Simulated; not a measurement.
# Timings for Mo6Se14: PBEsol and r²SCAN

The system is a slab of composition Mo6Se14. A run at the r²SCAN level (20 atoms, 8×2×1 k mesh) needed 57 s, on 4 threads of an AMD EPYC 9R45 (Zen 5). Every run below took under a minute.

Cell: 20 atoms, edges of 3.269, 13.511 and 23.544 Å, angles of 90°, 90° and 96.9°. Single points with forces and stress, run with an electronic-structure code. Settings: an 8×2×1 k mesh; no spin polarisation. Each run used 4 threads of an AMD EPYC 9R45 (Zen 5).
- PBEsol (plane waves to 700 eV with PAW): 41 s; no gap, largest force 2.375 eV/Å
- r²SCAN (plane waves to 500 eV with PAW; also fields on a grid): 57 s; no gap, largest force 2.461 eV/Å

No ratio is drawn from the two times, since the runs differ in settings. The forces show that the atoms are well away from equilibrium.

The r²SCAN run was launched with `dft run input.yaml --threads 4 --pin off --max-ram 10240MiB --backend cpu --events-out ev --progress --plain --runs-dir out`.

Times are wall-clock times, each measured once on a shared host, where other jobs can slow it. The program was a development build of December 2026, and later builds may differ in speed. The results hold for the settings shown, and need not be converged.
